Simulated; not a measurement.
# The cost of calculations on ScNi2Al

The system is a crystal of composition ScNi2Al. A relaxation of cell and atoms at the r²SCAN level (4 atoms, 14×14×14 k mesh) took 90 s, on 1 thread of an Arm Neoverse V1. Every run below took under five minutes.

Starting cell: 4 atoms, space group Fm-3m, edges of 4.282 Å, angles of 60°, 13.88 Å³ per atom. Relaxations of cell and atoms, computed with an electronic-structure code. Settings: a 14×14×14 k mesh; no spin polarisation.

| Method | Basis | Relaxed volume (Å³/atom) | Gap (eV) | Wall time | Hardware |
| --- | --- | --- | --- | --- | --- |
| PBE | PAW, 420 eV | 13.90 | none | 23 s | 1 thread, Arm Neoverse V2 |
| r²SCAN | PAW, 500 eV | 13.56 | none | 90 s | 1 thread, Arm Neoverse V1 |

No cost ratio is given, since the runs differ in hardware and settings.

The r²SCAN run was launched with `dft run input.yaml --threads 1 --pin off --max-ram 2560MiB --backend cpu --events-out ev --progress --plain --runs-dir out`.

Each time is the wall time of a single run on a shared host, where other jobs can slow it. The times of the program are those of a development build of December 2026. The results hold for the settings shown, and need not be converged.
